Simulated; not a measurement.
What PBE and CCSD(T) cost for C2H2NSi

C2H2NSi has 6 atoms, and is taken here as neutral and with spin multiplicity 2. A run at the CCSD(T)/def2-TZVPP level (163 basis functions) finished in 77 s, on 2 threads of an Arm Neoverse V2. Every run below took under five minutes.

Neighbour distances include: Si–N 1.64 Å, Si–C 1.80 Å, C–C 1.21 Å, Si–H 1.48 Å. Single points, computed with an electronic-structure code. Settings: def2-TZVPP (163 functions); unrestricted. Each one ran with 2 threads of an Arm Neoverse V2.

Method     Energy (hartree)  Correlation energy (hartree)  Wall time  Notes
PBE-D4     −421.24064        –                             3.3 s
r²SCAN-D4  −421.44798        –                             7.0 s
B3LYP-D4   −421.58064        –                             3.7 s
PBE0-D4    −421.26486        –                             4.1 s
ωB97M-V    −421.48245        –                             14 s
CCSD(T)    −420.82503        −0.62036                      77 s       8 frozen orbitals

No ratio to PBE-D4 is drawn for the higher levels, because of different settings or searches for a lower state. ⟨S²⟩ of the unrestricted determinant reaches 1.29, against 0.75 for a pure spin state. The T1 diagnostic reaches 0.058, so coupled cluster is less dependable here than usual.

The CCSD(T) run was launched with:
    dft run in.yaml --threads 2 --pin off --events-out ev --progress --plain --max-ram 4352MiB

Each time is the wall time of a single run on a shared host, where other jobs can slow it. The program was a development build of December 2026, and later builds may differ in speed. Unless noted, its times include a search for a lower state from other starts. Results belong to these settings; their convergence is not shown here.
